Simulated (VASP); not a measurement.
# Timings for Sc8: PBE and r²SCAN

The system is a supercell of composition Sc8. A run at the r²SCAN+rVV10 level (8 atoms, 19×19×5 k mesh) finished in 3.1 h in VASP, with 2 MPI ranks on an Intel Xeon Platinum 8259CL (Cascade Lake).

Cell: 8 atoms, edges of 3.319, 3.319 and 20.662 Å, angles of 90°, 90° and 120°, 24.63 Å³ per atom. Single point with forces, stress and fields on a grid, run with VASP 6.6.1. Settings: plane waves to 520 eV with PAW (Sc_sv); a 16×16×4 k mesh; no spin polarisation. PBE took 10 min with 2 MPI ranks on an Intel Xeon 6975P-C (Granite Rapids). Result: no gap, pressure 0.0 GPa.

Another structure of this composition: 8 atoms, edges of 3.324, 3.324 and 20.696 Å, angles of 90°, 90° and 120°, 24.75 Å³ per atom. Single point with forces, stress and fields on a grid, computed with VASP 6.6.1. Settings: plane waves to 520 eV with PAW (Sc_sv); a 19×19×5 k mesh; no spin polarisation. r²SCAN+rVV10 took 3.1 h with 2 MPI ranks on an Intel Xeon Platinum 8259CL (Cascade Lake). Result: no gap, pressure 0.0 GPa.

The r²SCAN+rVV10 run was launched with `mpirun -np 2 vasp_std > vasp.out`.

Times are wall-clock times, each measured once on a host shared with other jobs, which makes it rough. Results belong to these settings; their convergence is not shown here.
